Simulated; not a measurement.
# How long does CCSD(T) take for InSiNH5F3?

InSiNH5F3 (SMILES [F][In-]([F])([F])[NH2+][SiH3]) has 11 atoms, and is taken here as neutral and with spin multiplicity 1. A run at the CCSD(T)/def2-SVP level (125 basis functions) took 33 s, on 4 threads of an Intel Xeon at 2.5 GHz. Every run below took under a minute.

Neighbour distances include: In–F 1.95 Å, In–N 2.26 Å, Si–N 1.80 Å, Si–H 1.47 to 1.48 Å. Single points, computed with an electronic-structure code. Settings: core potential. Each run used 4 threads of an Intel Xeon at 2.5 GHz.

| Method | Basis | Energy (hartree) | Correlation energy (hartree) | HOMO–LUMO gap (eV) | Dipole (D) | Wall time | Notes |
| --- | --- | --- | --- | --- | --- | --- | --- |
| BLYP-D4 | def2-TZVPP (286 functions) | −837.15447 | – | 5.29 | – | 6.0 s |  |
| revPBE-D4 | def2-TZVPP (286 functions) | −837.10978 | – | 5.39 | – | 6.5 s |  |
| B97M-V | def2-TZVPP (286 functions) | −837.03715 | – | 6.01 | – | 19 s |  |
| r²SCAN-D4 | def2-TZVPP (286 functions) | −837.12299 | – | 6.06 | 5.72 | 14 s | also forces |
| HSE06-D4 | def2-TZVPP (286 functions) | −836.73184 | – | 7.26 | – | 12 s |  |
| LC-ωPBE | def2-TZVPP (286 functions) | −836.98233 | – | 13.13 | – | 8.6 s |  |
| PBE0-D4 | def2-TZVPP (286 functions) | −836.75559 | – | 8.04 | – | 12 s |  |
| PBE-QIDH | def2-TZVPP (286 functions) | −836.42543 | – | – | – | 22 s | 13 frozen orbitals |
| MP2 | def2-TZVPP (286 functions) | −835.52541 | −1.38968 | – | – | 14 s | 13 frozen orbitals |
| RPA@PBE | def2-TZVPP (286 functions) | −836.15986 | −2.12710 | – | – | 19 s | 13 frozen orbitals |
| CCSD(T) | def2-SVP (125 functions) | −834.55713 | −0.98836 | – | – | 33 s | 13 frozen orbitals |

On like hardware and at like settings, PBE-QIDH/def2-TZVPP took about 3.6 times as long as BLYP-D4/def2-TZVPP, MP2/def2-TZVPP about 2.3 times and RPA@PBE/def2-TZVPP about 3.1 times. No ratio to BLYP-D4/def2-TZVPP is drawn for r²SCAN-D4/def2-TZVPP or CCSD(T)/def2-SVP, since the runs differ in settings.

The CCSD(T)/def2-SVP run was launched with `dft run in.yaml --threads 4 --pin off --events-out ev --progress --plain --max-ram 11315MiB`.

Times are wall-clock times, each measured once on a host shared with other jobs, which makes it rough. The times of the program are those of a development build of December 2026. Unless noted, its times include a search for a lower state from other starts. Results belong to these settings; their convergence is not shown here.
